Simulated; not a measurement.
# Timings for Co36C: LDA, r²SCAN and more

The system is a supercell of composition Co36C. A run at the r²SCAN level (37 atoms, 2×2×2 k mesh) needed 3.3 min, on one NVIDIA H100 GPU and 2 threads of an AMD EPYC 7R13 (Zen 3).

Cell: 37 atoms, edges of 7.477, 7.477 and 8.065 Å, angles of 90°, 90° and 120°, 10.55 Å³ per atom. Single points with forces, computed with an electronic-structure code. Settings: a 2×2×2 k mesh; spin-polarised. Each run used one NVIDIA H100 GPU and 2 threads of an AMD EPYC 7R13 (Zen 3).

| Method | Basis | Gap (eV) | Largest force (eV/Å) | Net moment (μB) | Wall time |
| --- | --- | --- | --- | --- | --- |
| LDA | PAW (an earlier set), 420 eV | none | 0.130 | 53.55 | 29 s |
| PBEsol | PAW (an earlier set), 420 eV | none | 0.040 | 54.77 | 29 s |
| r²SCAN | PAW (an earlier set), 500 eV | none | 0.560 | 59.97 | 3.3 min |

No ratio to LDA is drawn for r²SCAN, since the runs differ in settings.

Times are wall-clock times, each measured once on a shared host, where other jobs can slow it. Other jobs may have used the GPU too. The times of the program are those of a development build of December 2026. With spin, its times can include a search for a lower state. The 2×2×2 mesh is coarse, and a denser one would cost more. Some runs may not have reached the lowest state. Results belong to these settings; their convergence is not shown here.
